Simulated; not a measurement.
C12O12Ru3: results and run times by method

C12O12Ru3 has 27 atoms, and is taken here with a charge of +1 and with spin multiplicity 2. A run at the PBE0-D4/def2-TZVP level (864 basis functions) finished in 68 s, on one NVIDIA H100 GPU and 2 threads of an AMD EPYC 7R13 (Zen 3).

Neighbour distances: Ru–Ru 2.88 Å, Ru–C 1.90 to 1.94 Å, C–O 1.16 Å. Single points, run with an electronic-structure code. Settings: def2-TZVP (864 functions); unrestricted; no search from other starts; density fitting; core potential. Each one ran with one NVIDIA H100 GPU and 2 threads of an AMD EPYC 7R13 (Zen 3).

Method   Energy (hartree)  Wall time  Notes
BLYP-D4  −1645.31221       21 s       started from an earlier run
PBE-D4   −1644.17502       24 s       started from an earlier run
PBE0-D4  −1643.88108       68 s

No ratio to PBE-D4 is drawn for PBE0-D4, since the runs differ in settings.

The PBE0-D4 run was launched with:
    dft run in.yaml --threads 2 --pin off --events-out ev --progress --plain --max-ram 32768MiB --backend cuda --devices 0, --max-vram 18GiB

Each time is the wall time of a single run on a shared host, where other jobs can slow it. Other jobs may have used the GPU too. The program was a development build of December 2026, and later builds may differ in speed. Results belong to these settings; their convergence is not shown here.
